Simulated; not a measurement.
# Timings for C4H8BNSi: HF and r²SCAN

C4H8BNSi (SMILES NC1=CC([SiH3])=CB1) has 15 atoms, and is taken here as neutral and with spin multiplicity 1. A run at the r²SCAN-D4/def2-SVP level (142 basis functions) finished in 2.0 s, on 2 threads of an Intel Xeon 6975P-C (Granite Rapids). Every run below took under ten seconds.

Neighbour distances include: Si–C 1.88 Å, C–N 1.37 Å, C–C 1.35 to 1.47 Å, B–C 1.53 to 1.61 Å. Single points, computed with an electronic-structure code. Hardware for each run: 2 threads of an Intel Xeon 6975P-C (Granite Rapids).

| Method | Basis | Energy (hartree) | HOMO–LUMO gap (eV) | Wall time | Notes |
| --- | --- | --- | --- | --- | --- |
| r²SCAN-D4 | def2-SVP (142 functions) | −525.83573 | 1.10 | 2.0 s | no search from other starts |
| HF | STO-3G (47 functions) | −517.91978 | – | 0.24 s |  |

No ratio is drawn from the two times, since the runs differ in settings.

The r²SCAN-D4/def2-SVP run was launched with `dft run input.yaml --threads 2 --pin off --max-ram 5220MiB --events-out events.jsonl --progress --plain --runs-dir runs`.

Each time is the wall time of a single run on a host shared with other jobs, which makes it rough. The times of the program are those of a development build of December 2026. Unless noted, its times include a search for a lower state from other starts. The results hold for the settings shown, and need not be converged.
